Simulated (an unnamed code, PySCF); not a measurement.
# What r²SCAN and CCSD(T) cost for C4H10OSi

C4H10OSi (SMILES CC1CO[SiH2]C1) has 16 atoms, and is taken here as neutral and with spin multiplicity 1. A run at the CCSD(T)/def2-SVP level (138 basis functions) took 32 s in the unnamed code, on 4 threads of an Arm Neoverse N1.

Neighbour distances include: Si–O 1.70 Å, Si–C 1.90 Å, C–O 1.43 Å, C–C 1.53 to 1.55 Å. Single points, computed with the unnamed code. Each run used 4 threads of an Arm Neoverse N1.
- MP2 (def2-TZVPP, 337 functions; 10 frozen orbitals): 12 s; energy −522.27523 hartree, correlation energy −1.04824 hartree
- CCSD(T) (def2-SVP, 138 functions; 10 frozen orbitals): 32 s; energy −521.80216 hartree, correlation energy −0.94377 hartree

No ratio is drawn from the two times, since the runs differ in settings.

Another geometry was used too. Neighbour distances include: Si–O 1.64 Å, Si–C 1.91 Å, C–O 1.41 Å, C–C 1.52 to 1.53 Å. TDDFT calculation with polarisability and fields on a grid, computed with PySCF 2.14.0 (with in-house routines). Settings: def2-SVPD (207 functions); density fitting; PBE0 (6 singlets and 2 triplets). Result: lowest singlet excitation 6.85 eV, HOMO–LUMO gap 8.26 eV.

Neighbour distances include: Si–O 1.64 Å, Si–C 1.91 Å, C–O 1.41 Å, C–C 1.52 to 1.53 Å. Single point, computed with the unnamed code. Settings: def2-SVP (138 functions); no search from other starts. r²SCAN-D4 took 2.9 s on 4 threads of an Arm Neoverse N1. Result: energy −522.76284 hartree.

The CCSD(T)/def2-SVP run was launched with `dft run input.yaml --threads 4 --pin off --max-ram 7830MiB --events-out events.jsonl --progress --plain --runs-dir runs`.

Each time is the wall time of a single run on a host shared with other jobs, which makes it rough. The unnamed code was a development build of December 2026, and later builds may differ in speed. Unless noted, its times include a search for a lower state from other starts. The results hold for the settings shown, and need not be converged.
